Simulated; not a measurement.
# The cost of calculations on HfH2

HfH2 has 3 atoms, and is taken here as neutral and with spin multiplicity 7, which need not be its ground state. A run at the CCSD(T)/def2-QZVPP level (141 basis functions) took 29 s, on one NVIDIA H100 GPU and 2 threads of an AMD EPYC 7R13 (Zen 3). Every run below took under a minute.

Neighbour distances: Hf–H 1.96 Å. Single points, run with an electronic-structure code. Settings: unrestricted; core potential.

| Method | Basis | Energy (hartree) | Correlation energy (hartree) | Wall time | Hardware | Notes |
| --- | --- | --- | --- | --- | --- | --- |
| LDA | def2-TZVP (52 functions) | −48.63844 | – | 2.6 s | 1 thread, Arm Neoverse V2 |  |
| PBE | def2-TZVP (52 functions) | −48.81338 | – | 6.0 s | 1 thread, Arm Neoverse V2 |  |
| r²SCAN | def2-TZVP (52 functions) | −48.82658 | – | 19 s | 1 thread, Arm Neoverse V2 |  |
| HF | def2-TZVP (52 functions) | −48.29393 | – | 1.4 s | 1 thread, Arm Neoverse V2 |  |
| B3LYP | def2-TZVP (52 functions) | −48.80228 | – | 2.2 s | 1 thread, Arm Neoverse V2 |  |
| PBE0 | def2-TZVP (52 functions) | −48.78484 | – | 1.6 s | 1 thread, Arm Neoverse V2 |  |
| ωB97M-V | def2-TZVP (52 functions) | −48.68354 | – | 22 s | 1 thread, Arm Neoverse V2 |  |
| B2PLYP | def2-TZVP (52 functions) | −48.59815 | – | 3.0 s | 1 thread, Arm Neoverse V2 | 4 frozen orbitals |
| MP2 | def2-SVPD (51 functions) | −48.31938 | −0.03332 | 2.4 s | 1 thread, Arm Neoverse V2 | 4 frozen orbitals |
| RPA@PBE | def2-TZVP (52 functions) | −48.42294 | −0.13902 | 12 s | 1 thread, Arm Neoverse V2 | 4 frozen orbitals |
| CCSD(T) | def2-TZVP (52 functions) | −48.33839 | −0.04445 | 9.0 s | 1 thread, Arm Neoverse V2 | 4 frozen orbitals |
| CCSD(T) | def2-QZVPP (141 functions) | −48.35625 | −0.05757 | 29 s | 1 × NVIDIA H100 + 2 threads, AMD EPYC 7R13 (Zen 3) | 4 frozen orbitals |
| CCSDT(Q) | def2-TZVP (52 functions) | −48.33872 | −0.04478 | 21 s | 1 thread, Arm Neoverse V2 | 4 frozen orbitals |

No ratio to PBE/def2-TZVP is drawn for the higher levels, because of different hardware or settings or searches for a lower state. CCSDT(Q)/def2-TZVP lies 0.33 millihartree below CCSD(T)/def2-TZVP.

The CCSD(T)/def2-QZVPP run was launched with `dft run in.yaml --threads 2 --pin off --events-out ev --progress --plain --max-ram 24576MiB --backend cuda --devices 0, --max-vram 18GiB`.

Times are wall-clock times, each measured once on a host shared with other jobs, which makes it rough. Other jobs may have used the GPU too. The times of the program are those of a development build of December 2026. Unless noted, its times include a search for a lower state from other starts. The results hold for the settings shown, and need not be converged.
